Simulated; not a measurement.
C2H7BrSi at 11 levels of theory: results, times and hardware

C2H7BrSi (SMILES CC([SiH3])Br) has 11 atoms, and is taken here as neutral and with spin multiplicity 1. A run at the CCSD(T)/def2-TZVPP level (250 basis functions) took 1.9 min, on 4 threads of an Intel Xeon Platinum 8488C (Sapphire Rapids). Every run below took under five minutes.

Neighbour distances include: C–Br 1.97 Å, Si–C 1.89 Å, C–C 1.51 Å, Si–H 1.48 to 1.49 Å. Single points, run with an electronic-structure code. Hardware for each run: 4 threads of an Intel Xeon Platinum 8488C (Sapphire Rapids).

Method     Basis                       Energy (hartree)  Correlation energy (hartree)  HOMO–LUMO gap (eV)  Dipole (D)  Wall time  Notes
BLYP-D4    def2-TZVPP (250 functions)  −2944.09508       –                             5.11                –           1.7 s
revPBE-D4  def2-TZVPP (250 functions)  −2943.82685       –                             5.17                –           1.5 s
B97M-V     def2-TZVPP (250 functions)  −2943.57448       –                             5.79                –           6.5 s
r²SCAN-D4  def2-TZVPP (250 functions)  −2944.01746       –                             5.66                1.88        3.8 s      also forces
HSE06-D4   def2-TZVPP (250 functions)  −2943.58725       –                             6.58                –           3.1 s
LC-ωPBE    def2-TZVPP (250 functions)  −2943.61660       –                             12.36               –           2.3 s
PBE0-D4    def2-TZVPP (250 functions)  −2943.59533       –                             7.36                –           2.7 s
PBE-QIDH   def2-TZVPP (250 functions)  −2943.18568       –                             –                   –           5.5 s      16 frozen orbitals
MP2        def2-QZVPP (483 functions)  −2942.37089       −1.10949                      –                   –           22 s       16 frozen orbitals
RPA@PBE    def2-TZVPP (250 functions)  −2942.41717       −1.27031                      –                   –           3.7 s      16 frozen orbitals
CCSD(T)    def2-TZVPP (250 functions)  −2942.03621       −0.83695                      –                   –           1.9 min    16 frozen orbitals

With matching settings and hardware, PBE-QIDH/def2-TZVPP took about 3.2 times as long as BLYP-D4/def2-TZVPP, RPA@PBE/def2-TZVPP about 2.2 times and CCSD(T)/def2-TZVPP about 68 times. No ratio to BLYP-D4/def2-TZVPP is drawn for r²SCAN-D4/def2-TZVPP or MP2/def2-QZVPP, since the runs differ in settings.

The CCSD(T)/def2-TZVPP run was launched with:
    dft run in.yaml --threads 4 --pin off --events-out ev --progress --plain --max-ram 10444MiB

Times are wall-clock times, each measured once on a host shared with other jobs, which makes it rough. The program was a development build of December 2026, and later builds may differ in speed. Unless noted, its times include a search for a lower state from other starts. Results belong to these settings; their convergence is not shown here.
